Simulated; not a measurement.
# BGeSiNH8: results and run times by method

BGeSiNH8 (SMILES B[SiH](N)[GeH3]) has 12 atoms, and is taken here as neutral and with spin multiplicity 1. A run at the r²SCAN-D4/def2-SVP level (118 basis functions) finished in 1.8 s, on 2 threads of an Intel Xeon 6975P-C (Granite Rapids).

Neighbour distances include: Ge–Si 2.40 Å, Si–N 1.73 Å, B–Si 1.94 Å, Ge–H 1.51 Å. Single points, run with an electronic-structure code. Hardware for each run: 2 threads of an Intel Xeon 6975P-C (Granite Rapids).

| Method | Basis | Energy (hartree) | HOMO–LUMO gap (eV) | Wall time | Notes |
| --- | --- | --- | --- | --- | --- |
| r²SCAN-D4 | def2-SVP (118 functions) | −2450.37976 | 2.63 | 1.8 s | no search from other starts |
| HF | STO-3G (45 functions) | −2420.13658 | – | 0.20 s |  |

No cost ratio is given, since the runs differ in settings.

The r²SCAN-D4/def2-SVP run was launched with `dft run input.yaml --threads 2 --pin off --max-ram 5220MiB --events-out events.jsonl --progress --plain --runs-dir runs`.

Times are wall-clock times, each measured once on a host shared with other jobs, which makes it rough. The program was a development build of December 2026, and later builds may differ in speed. Unless noted, its times include a search for a lower state from other starts. Results belong to these settings; their convergence is not shown here.
